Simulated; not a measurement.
# What PBE and r²SCAN cost for WO2F

The system is a crystal of composition WO2F. A relaxation of cell and atoms at the r²SCAN level (8 atoms, 4×4×4 k mesh) needed 6.1 min, on 1 thread of an Arm Neoverse V1. Every run below took under ten minutes.

Starting cell: 8 atoms, space group C2/c, edges of 5.687, 5.687 and 5.502 Å, angles of 118.9°, 118.9° and 57.9°, 15.71 Å³ per atom. Relaxations of cell and atoms, computed with an electronic-structure code. Settings: a 4×4×4 k mesh. Each one ran with 1 thread of an Arm Neoverse V1.
- PBE (plane waves to 420 eV with PAW; no spin polarisation): 52 s; relaxed volume 14.71 Å³/atom, no gap
- r²SCAN (plane waves to 500 eV with PAW; spin-polarised; also populations): 6.1 min; relaxed volume 14.36 Å³/atom, no gap

No cost ratio is given, since the runs differ in settings.

The r²SCAN run was launched with `dft run input.yaml --threads 1 --pin off --max-ram 3072MiB --backend cpu --events-out ev --progress --plain --runs-dir out`.

Each time is the wall time of a single run on a host shared with other jobs, which makes it rough. The program was a development build of December 2026, and later builds may differ in speed. Some runs may not have reached the lowest state. The results hold for the settings shown, and need not be converged.
